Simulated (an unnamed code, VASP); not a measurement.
# GeAs: results and run times by method

The system is a crystal of composition GeAs. A relaxation of cell and atoms at the r²SCAN level (2 atoms, 14×14×14 k mesh) needed 13 s in the unnamed code, on 1 thread of an AMD EPYC 9R45 (Zen 5).

Starting cell: 2 atoms, space group Fm-3m, edges of 3.863 Å, angles of 60°, 20.38 Å³ per atom. Relaxation of cell and atoms, run with the unnamed code. Settings: plane waves to 500 eV with PAW; a 14×14×14 k mesh; no spin polarisation. r²SCAN took 13 s on 1 thread of an AMD EPYC 9R45 (Zen 5). Result: relaxed volume 19.41 Å³/atom, no gap.

Another cell: 2 atoms, space group Fm-3m, edges of 3.838 Å, angles of 60°, 19.99 Å³ per atom. Single point, computed with VASP 6.6.1. Settings: plane waves to 500 eV with PAW (As, Ge_d); a 14×14×14 k mesh; no spin polarisation; PBE, with 1 MPI rank on an AMD EPYC 7R13 (Zen 3). Result: no gap, pressure 0.1 GPa.

A busy host probably lengthened the run of PBE.

The r²SCAN run was launched with `dft run input.yaml --threads 1 --pin off --max-ram 2560MiB --backend cpu --events-out ev --progress --plain --runs-dir out`.

Each time is the wall time of a single run on a shared host, where other jobs can slow it. The times of the unnamed code are those of a development build of December 2026. The results hold for the settings shown, and need not be converged.
